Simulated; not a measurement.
CHClO at 3 levels of theory: results, times and hardware

CHClO (SMILES O[C]Cl) has 4 atoms, and is taken here as neutral and with spin multiplicity 1. A run at the CCSD(T)/def2-TZVPP level (118 basis functions) finished in 11 s, on 1 thread of an Arm Neoverse V2.

Neighbour distances: C–Cl 1.84 Å, C–O 1.29 Å, O–H 0.99 Å. Single points, computed with an electronic-structure code. Hardware for each run: 1 thread of an Arm Neoverse V2.

Method   Basis                       Energy (hartree)  Correlation energy (hartree)  HOMO–LUMO gap (eV)  Dipole (D)  Wall time  Notes
PBE0     def2-TZVPD (132 functions)  −573.83082        –                             5.72                2.48        3.0 s      also forces
CCSD(T)  def2-TZVPP (118 functions)  −573.40983        −0.61995                      –                   –           11 s       7 frozen orbitals

No cost ratio is given, since the runs differ in settings.

Another geometry was used too. Neighbour distances: C–Cl 1.72 Å, C–O 1.26 Å, O–H 0.98 Å. Single point, run with an electronic-structure code. Settings: def2-SVP (51 functions); no search from other starts. r²SCAN-D4 took 1.0 s on 1 thread of an Arm Neoverse V2. Result: energy −573.71785 hartree.

The CCSD(T)/def2-TZVPP run was launched with:
    dft run input.yaml --threads 1 --pin off --max-ram 2610MiB --events-out events.jsonl --progress --plain --runs-dir runs

Each time is the wall time of a single run on a host shared with other jobs, which makes it rough. The program was a development build of December 2026, and later builds may differ in speed. Unless noted, its times include a search for a lower state from other starts. Results belong to these settings; their convergence is not shown here.
